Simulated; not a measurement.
# Si2H2OF2: results and run times by method

Si2H2OF2 (SMILES F[Si]O[SiH2]F) has 7 atoms, and is taken here as neutral and with spin multiplicity 1. A run at the MP2/def2-TZVPP level (205 basis functions) finished in 7.2 s, on 1 thread of an AMD EPYC 7R43 (Zen 3). Every run below took under a minute.

Neighbour distances: Si–F 1.63 to 1.66 Å, Si–O 1.68 Å, Si–H 1.49 Å. Single points, computed with an electronic-structure code. Hardware for each run: 1 thread of an AMD EPYC 7R43 (Zen 3).
- PBE0 (def2-TZVPD, 224 functions; also forces): 13 s; energy −854.91668 hartree, HOMO–LUMO gap 6.05 eV, dipole 0.61 D
- MP2 (def2-TZVPP, 205 functions; 13 frozen orbitals): 7.2 s; energy −854.07112 hartree, correlation energy −0.95004 hartree
- CCSD(T) (def2-SVP, 88 functions; 13 frozen orbitals): 8.1 s; energy −853.31510 hartree, correlation energy −0.76880 hartree

No ratio to PBE0/def2-TZVPD is drawn for MP2/def2-TZVPP or CCSD(T)/def2-SVP, since the runs differ in settings.

Another geometry was used too. Neighbour distances: Si–F 1.60 to 1.64 Å, Si–O 1.61 Å, Si–H 1.45 Å. Single point, run with an electronic-structure code. Settings: def2-SVP (88 functions); no search from other starts. r²SCAN-D4 took 2.4 s on 1 thread of an AMD EPYC 7R43 (Zen 3). Result: energy −854.68921 hartree, HOMO–LUMO gap 4.42 eV.

The MP2/def2-TZVPP run was launched with `dft run input.yaml --threads 1 --pin off --max-ram 2610MiB --events-out events.jsonl --progress --plain --runs-dir runs`.

Times are wall-clock times, each measured once on a host shared with other jobs, which makes it rough. The program was a development build of December 2026, and later builds may differ in speed. Unless noted, its times include a search for a lower state from other starts. The results hold for the settings shown, and need not be converged.
